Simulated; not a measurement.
# What PBE and PBE0 cost for C30H26S6

C30H26S6 (SMILES Cc1csc(-c2sc(-c3sc(-c4sc(-c5sc(-c6sccc6C)cc5C)cc4C)cc3C)cc2C)c1) has 62 atoms, and is taken here as neutral and with spin multiplicity 1. A run at the PBE0-D4/def2-SVP level (658 basis functions) finished in 11 s, on one NVIDIA H100 GPU and 2 threads of an AMD EPYC 7R13 (Zen 3), building on an earlier run.

Neighbour distances: C–S 1.72 to 1.75 Å, C–C 1.38 to 1.50 Å, C–H 1.09 to 1.10 Å. Single points, run with an electronic-structure code. Settings: def2-SVP (658 functions); no search from other starts; density fitting; started from an earlier run. Each one ran with one NVIDIA H100 GPU and 2 threads of an AMD EPYC 7R13 (Zen 3).

| Method | Energy (hartree) | HOMO–LUMO gap (eV) | Dipole (D) | Wall time | Notes |
| --- | --- | --- | --- | --- | --- |
| PBE-D4 | −3544.05762 | 1.63 | – | 7.5 s |  |
| r²SCAN-D4 | −3545.65767 | 1.73 | – | 9.0 s |  |
| PBE0-D4 | −3544.34934 | 2.86 | 0.66 | 11 s | also forces |

No ratio to PBE-D4 is drawn for r²SCAN-D4 or PBE0-D4, because of different settings or a start from an earlier run.

The PBE0-D4 run was launched with `dft run in.yaml --threads 2 --pin off --events-out ev --progress --plain --max-ram 32768MiB --backend cuda --devices 0, --max-vram 18GiB`.

Times are wall-clock times, each measured once on a host shared with other jobs, which makes it rough. Other jobs may have used the GPU too. The program was a development build of December 2026, and later builds may differ in speed. Results belong to these settings; their convergence is not shown here.
